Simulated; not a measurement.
# Ru2Pt: results and run times by method

Ru2Pt has 3 atoms, and is taken here as neutral and with spin multiplicity 3, which need not be its ground state. A run at the RPA@PBE/def2-TZVP level (120 basis functions) took 10 s, on 4 threads of an Arm Neoverse V2, building on an earlier run.

Neighbour distances: Ru–Pt 2.48 to 2.51 Å, Ru–Ru 2.20 Å. Single points, computed with an electronic-structure code. Settings: def2-TZVP (120 functions); unrestricted; no search from other starts; core potential; started from an earlier run. Each one ran with 4 threads of an Arm Neoverse V2.

| Method | Energy (hartree) | Correlation energy (hartree) | Wall time | Notes |
| --- | --- | --- | --- | --- |
| PBE-D4 | −309.20788 | – | 11 s |  |
| r²SCAN-D4 | −309.21227 | – | 36 s |  |
| B3LYP-D4 | −309.17880 | – | 23 s |  |
| r²SCAN0-D4 | −309.01195 | – | 33 s |  |
| ωB97M-V | −308.75024 | – | 68 s |  |
| B2PLYP | −308.60608 | – | 43 s | no frozen orbitals |
| RPA@PBE | −308.30030 | −1.99812 | 10 s | no frozen orbitals |

No ratio to PBE-D4 is drawn for the higher levels, because of a start from an earlier run. ⟨S²⟩ of the unrestricted determinant reaches 3.57, against 2.00 for a pure spin state.

The RPA@PBE run was launched with `dft run in.yaml --threads 4 --pin off --events-out ev --progress --plain --max-ram 3916MiB`.

Times are wall-clock times, each measured once on a shared host, where other jobs can slow it. The program was a development build of December 2026, and later builds may differ in speed. Results belong to these settings; their convergence is not shown here.
